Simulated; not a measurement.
W18S36O: results and run times by method

The system is a supercell of composition W18S36O. A run at the HSE06 level (55 atoms, 1×1×1 shifted k mesh) needed 18 s, on one NVIDIA H100 GPU and 2 threads of an AMD EPYC 7R13 (Zen 3), building on an earlier run.

Cell: 55 atoms, edges of 9.381, 9.381 and 12.165 Å, angles of 90°, 90° and 120°, 16.86 Å³ per atom. Single points with forces, run with an electronic-structure code. Settings: a 1×1×1 shifted k mesh; no spin polarisation. Each run used one NVIDIA H100 GPU and 2 threads of an AMD EPYC 7R13 (Zen 3).

Method  Basis                         Gap (eV)  Largest force (eV/Å)  Wall time  Notes
PBE     PAW (an earlier set), 550 eV  1.76      0.018                 2.8 s
r²SCAN  PAW (an earlier set), 500 eV  1.90      0.808                 2.6 s
HSE06   PAW (an earlier set), 420 eV  2.39      1.195                 18 s       started from an earlier run; also populations and analysis of states

No ratio to PBE is drawn for r²SCAN or HSE06, since the runs differ in settings.

Times are wall-clock times, each measured once on a host shared with other jobs, which makes it rough. Other jobs may have used the GPU too. The program was a development build of December 2026, and later builds may differ in speed. Gaps lie between the cell's highest filled and lowest empty level on the k mesh. The 1×1×1 mesh is coarse, and a denser one would cost more. Results belong to these settings; their convergence is not shown here.
